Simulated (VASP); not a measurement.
# What PBE and r²SCAN cost for NdNi2As2

The system is a crystal of composition NdNi2As2. A run at the r²SCAN level (10 atoms, 5×5×2 k mesh) took 14 min in VASP, with 4 MPI ranks on an Intel Xeon Platinum 8488C (Sapphire Rapids).

Cell: 10 atoms, space group P4/nmm, edges of 4.047, 4.047 and 9.860 Å, angles of 90°, 16.15 Å³ per atom. Single points with forces, stress, populations and fields on a grid, run with VASP 6.6.1. Settings: a 5×5×2 k mesh; spin-polarised.

| Method | Basis | Gap (eV) | Pressure (GPa) | Largest force (eV/Å) | Net moment (μB) | Wall time | Hardware |
| --- | --- | --- | --- | --- | --- | --- | --- |
| PBE | PAW (As, Nd, Ni), 600 eV | none | 6.0 | 0.954 | 6.61 | 16 min | 1 MPI rank, Intel Xeon Platinum 8375C (Ice Lake) |
| r²SCAN | PAW (As, Nd, Ni), 800 eV | none | 3.3 | 0.770 | 6.45 | 14 min | 4 MPI ranks, Intel Xeon Platinum 8488C (Sapphire Rapids) |

No cost ratio is given, since the runs differ in hardware and settings. The forces show that the atoms are well away from equilibrium. The time of r²SCAN includes a first step with PBE, which took 5.5 min.

Each step of the r²SCAN run was launched with `mpirun -np 4 vasp_std > vasp.out`.

Times are wall-clock times, each measured once on a shared host, where other jobs can slow it. Some runs may not have reached the lowest state. The results hold for the settings shown, and need not be converged.
